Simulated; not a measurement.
# ZnBSiCl: results and run times by method

ZnBSiCl (SMILES [Cl][Zn-]1[B]=[Si+]1) has 4 atoms, and is taken here as neutral and with spin multiplicity 1. A run at the r²SCAN-D4/def2-SVP level (81 basis functions) finished in 5.7 s, on 1 thread of an AMD EPYC (Zen 3).

Neighbour distances: Zn–Cl 2.20 Å, Zn–Si 2.74 Å, Zn–B 1.97 Å, B–Si 1.79 Å. Single points, run with an electronic-structure code. Hardware for each run: 1 thread of an AMD EPYC (Zen 3).
- r²SCAN-D4 (def2-SVP, 81 functions; no search from other starts): 5.7 s; energy −2553.21431 hartree
- HF (STO-3G, 41 functions): 7.2 s; energy −2521.68553 hartree

No cost ratio is given, since the runs differ in settings.

The r²SCAN-D4/def2-SVP run was launched with `dft run input.yaml --threads 1 --pin off --max-ram 2610MiB --events-out events.jsonl --progress --plain --runs-dir runs`.

Times are wall-clock times, each measured once on a shared host, where other jobs can slow it. The times of the program are those of a development build of December 2026. Unless noted, its times include a search for a lower state from other starts. The results hold for the settings shown, and need not be converged.
